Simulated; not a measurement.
# Timings for C5H9ClS: r²SCAN, CCSD(T) and more

C5H9ClS (SMILES CCCC(=S)CCl) has 16 atoms, and is taken here as neutral and with spin multiplicity 1. A run at the CCSD(T)/def2-SVP level (151 basis functions) took 41 s, on 4 threads of an Arm Neoverse V1. Every run below took under a minute.

Neighbour distances: C–Cl 1.81 Å, C–S 1.63 Å, C–C 1.50 to 1.54 Å, C–H 1.09 to 1.10 Å. Single points, run with an electronic-structure code. Hardware for each run: 4 threads of an Arm Neoverse V1.

| Method | Basis | Energy (hartree) | Correlation energy (hartree) | Wall time | Notes |
| --- | --- | --- | --- | --- | --- |
| MP2 | def2-TZVPP (365 functions) | −1052.90295 | −1.21874 | 20 s | 15 frozen orbitals |
| CCSD(T) | def2-SVP (151 functions) | −1052.26018 | −1.08394 | 41 s | 15 frozen orbitals |

No ratio is drawn from the two times, since the runs differ in settings.

Another geometry was used too. Neighbour distances: C–Cl 1.79 Å, C–S 1.62 Å, C–C 1.49 to 1.54 Å, C–H 1.09 Å. Single point, computed with an electronic-structure code. Settings: def2-SVP (151 functions); no search from other starts. r²SCAN-D4 took 2.6 s on 4 threads of an Arm Neoverse V1. Result: energy −1053.73957 hartree.

The CCSD(T)/def2-SVP run was launched with `dft run input.yaml --threads 4 --pin off --max-ram 7830MiB --events-out events.jsonl --progress --plain --runs-dir runs`.

Times are wall-clock times, each measured once on a host shared with other jobs, which makes it rough. The program was a development build of December 2026, and later builds may differ in speed. Unless noted, its times include a search for a lower state from other starts. The results hold for the settings shown, and need not be converged.
